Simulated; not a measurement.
What B3LYP5 and r²SCAN50 cost for C2H6B2

C2H6B2 (SMILES BBC=C) has 10 atoms, and is taken here as neutral and with spin multiplicity 3, which need not be its ground state. A run at the r²SCAN50/pcseg-2 level (204 basis functions) took 44 s, on 2 threads of an Arm Neoverse V1.

Neighbour distances include: C–C 1.34 Å, B–C 1.54 Å, B–B 1.64 Å, C–H 1.09 Å. Single points with forces, computed with an electronic-structure code. Settings: unrestricted. Hardware for each run: 2 threads of an Arm Neoverse V1.

Method    Basis                      Energy (hartree)  Dipole (D)  Wall time
B3LYP5    def2-mTZVP (94 functions)  −129.25459        2.45        5.5 s
r²SCAN50  pcseg-2 (204 functions)    −129.25364        2.21        44 s

No ratio is drawn from the two times, since the runs differ in settings.

The r²SCAN50/pcseg-2 run was launched with:
    dft run in.yaml --threads 2 --pin off --events-out ev --progress --plain --max-ram 4352MiB

Times are wall-clock times, each measured once on a shared host, where other jobs can slow it. The times of the program are those of a development build of December 2026. Unless noted, its times include a search for a lower state from other starts. Results belong to these settings; their convergence is not shown here.
